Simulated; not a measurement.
C2H4Si: results and run times by method

C2H4Si has 7 atoms, and is taken here as neutral and with spin multiplicity 1. A run at the r²SCAN-D4/def2-SVP level (66 basis functions) needed 1.5 s, on 1 thread of an Arm Neoverse V1. Every run below took under ten seconds.

Neighbour distances: C–C 1.19 Å, Si–H 1.48 Å, C–H 1.05 Å. No bond of normal length joins C2H2 and SiH2, which come within 3.38 Å. Single points, run with an electronic-structure code. Each one ran with 1 thread of an Arm Neoverse V1.

Method     Basis                    Energy (hartree)  Wall time  Notes
r²SCAN-D4  def2-SVP (66 functions)  −367.69953        1.5 s      no search from other starts
HF         STO-3G (23 functions)    −362.52180        0.10 s

No cost ratio is given, since the runs differ in settings.

The r²SCAN-D4/def2-SVP run was launched with:
    dft run input.yaml --threads 1 --pin off --max-ram 2610MiB --events-out events.jsonl --progress --plain --runs-dir runs

Each time is the wall time of a single run on a shared host, where other jobs can slow it. The program was a development build of December 2026, and later builds may differ in speed. Unless noted, its times include a search for a lower state from other starts. The results hold for the settings shown, and need not be converged.
